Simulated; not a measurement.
# How long does ωB97X take for B2H4S2?

B2H4S2 (SMILES BSBS) has 8 atoms, and is taken here as neutral and with spin multiplicity 3, which need not be its ground state. A run at the ωB97X/def2-TZVPP level (202 basis functions) took 77 s, on 2 threads of an Intel Xeon Platinum 8124M. Every run below took under five minutes.

Neighbour distances: B–S 1.78 to 1.82 Å, S–H 1.34 Å, B–H 1.19 Å. Single point with forces, run with an electronic-structure code. Settings: cc-pVDZ (84 functions); unrestricted. CAM-B3LYP took 18 s on 2 threads of an Intel Xeon Platinum 8124M. Result: energy −848.34803 hartree, dipole 3.41 D.

Another geometry was used too. Neighbour distances: B–S 1.72 to 1.81 Å, S–H 1.37 Å, B–H 1.20 to 1.24 Å. The geometry need not be a minimum. Single point, run with an electronic-structure code. Settings: def2-TZVPP (202 functions); unrestricted; scalar-relativistic. ωB97X took 77 s on 2 threads of an Intel Xeon Platinum 8124M. Result: energy −850.33442 hartree.

The ωB97X/def2-TZVPP run was launched with `dft run in.yaml --threads 2 --pin off --events-out ev --progress --plain --max-ram 4352MiB`.

Times are wall-clock times, each measured once on a host shared with other jobs, which makes it rough. The times of the program are those of a development build of December 2026. Unless noted, its times include a search for a lower state from other starts. The results hold for the settings shown, and need not be converged.
